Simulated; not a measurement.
# The cost of calculations on CH7Al2N

CH7Al2N has 11 atoms, and is taken here as neutral and with spin multiplicity 1. A run at the r²SCAN-D4/def2-SVP level (99 basis functions) finished in 1.8 s, on 2 threads of an Arm Neoverse V2. Every run below took under ten seconds.

Neighbour distances include: Al–Al 2.71 Å, Al–N 1.94 Å, Al–C 2.11 Å, C–N 1.29 Å. Single points, run with an electronic-structure code. Each run used 2 threads of an Arm Neoverse V2.
- r²SCAN-D4 (def2-SVP, 99 functions; no search from other starts): 1.8 s; energy −581.56126 hartree
- HF (STO-3G, 35 functions): 0.12 s; energy −573.21895 hartree

No ratio is drawn from the two times, since the runs differ in settings.

The r²SCAN-D4/def2-SVP run was launched with `dft run input.yaml --threads 2 --pin off --max-ram 4350MiB --events-out events.jsonl --progress --plain --runs-dir runs`.

Times are wall-clock times, each measured once on a host shared with other jobs, which makes it rough. The times of the program are those of a development build of December 2026. Unless noted, its times include a search for a lower state from other starts. Results belong to these settings; their convergence is not shown here.
